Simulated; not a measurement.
TiB6 at 6 levels of theory: results, times and hardware

TiB6 has 7 atoms, and is taken here as neutral and with spin multiplicity 3, which need not be its ground state. A run at the MP2/def2-TZVP level (231 basis functions) finished in 11 s, on 4 threads of an Arm Neoverse V2, building on an earlier run. Every run below took under a minute.

Neighbour distances: Ti–B 2.11 to 2.42 Å, B–B 1.57 to 1.77 Å. Single points, run with an electronic-structure code. Settings: def2-TZVP (231 functions); unrestricted; no search from other starts; started from an earlier run. Each run used 4 threads of an Arm Neoverse V2.

Method     Energy (hartree)  Correlation energy (hartree)  Wall time  Notes
LDA        −994.70449        –                             2.8 s
PBE-D4     −997.92551        –                             5.5 s
r²SCAN-D4  −998.23866        –                             12 s
PBE0-D4    −997.94323        –                             18 s
B2PLYP     −997.99813        –                             15 s       11 frozen orbitals
MP2        −997.13220        −0.90945                      11 s       11 frozen orbitals

No ratio to PBE-D4 is drawn for the higher levels, because of a start from an earlier run. ⟨S²⟩ of the unrestricted determinant reaches 2.73, against 2.00 for a pure spin state.

The MP2 run was launched with:
    dft run in.yaml --threads 4 --pin off --events-out ev --progress --plain --max-ram 4787MiB

Each time is the wall time of a single run on a host shared with other jobs, which makes it rough. The program was a development build of December 2026, and later builds may differ in speed. The results hold for the settings shown, and need not be converged.
